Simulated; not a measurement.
# C3H7B: results and run times by method

C3H7B has 11 atoms, and is taken here as neutral and with spin multiplicity 1. A run at the CCSD(T)/def2-TZVPP level (222 basis functions) finished in 59 s, on 4 threads of an AMD EPYC 7R43 (Zen 3).

Neighbour distances: C–C 1.35 to 1.48 Å, B–C 1.53 Å, C–H 1.09 to 1.10 Å, B–H 1.20 Å. The geometry need not be a minimum. Single points, run with an electronic-structure code. Each run used 4 threads of an AMD EPYC 7R43 (Zen 3).

| Method | Basis | Energy (hartree) | Correlation energy (hartree) | HOMO–LUMO gap (eV) | Wall time | Notes |
| --- | --- | --- | --- | --- | --- | --- |
| BLYP-D4 | def2-TZVPP (222 functions) | −143.32582 | – | – | 1.8 s |  |
| PBE-D4 | def2-TZVPP (222 functions) | −143.17939 | – | – | 1.7 s |  |
| B97M-V | def2-TZVPP (222 functions) | −143.40617 | – | – | 6.0 s |  |
| r²SCAN-D4 | def2-TZVPP (222 functions) | −143.29481 | – | – | 2.9 s |  |
| HF | STO-3G (27 functions) | −140.60815 | – | – | 0.15 s |  |
| B3LYP-D4 | def2-TZVPP (222 functions) | −143.41757 | – | – | 1.8 s |  |
| PBE0-D4 | def2-TZVPP (222 functions) | −143.20653 | – | 5.99 | 2.2 s |  |
| ωB97M-V | def2-TZVPP (222 functions) | −143.30456 | – | – | 6.0 s |  |
| PBE-QIDH | def2-TZVPP (222 functions) | −143.17865 | – | – | 6.0 s | 4 frozen orbitals |
| MP2 | def2-QZVPP (438 functions) | −143.02651 | −0.63827 | – | 21 s | 4 frozen orbitals |
| RPA@PBE | def2-TZVPP (222 functions) | −143.38673 | −1.04273 | – | 3.9 s | 4 frozen orbitals |
| CCSD(T) | def2-TZVPP (222 functions) | −143.05322 | −0.67170 | – | 59 s | 4 frozen orbitals |

At the same numerical settings on the same kind of machine, PBE-QIDH/def2-TZVPP took about 3.5 times as long as PBE-D4/def2-TZVPP, RPA@PBE/def2-TZVPP about 2.3 times and CCSD(T)/def2-TZVPP about 34 times. No ratio to PBE-D4/def2-TZVPP is drawn for MP2/def2-QZVPP, since the runs differ in settings.

The CCSD(T)/def2-TZVPP run was launched with `dft run in.yaml --threads 4 --pin off --events-out ev --progress --plain --max-ram 9574MiB`.

Times are wall-clock times, each measured once on a host shared with other jobs, which makes it rough. The program was a development build of December 2026, and later builds may differ in speed. Unless noted, its times include a search for a lower state from other starts. The results hold for the settings shown, and need not be converged.
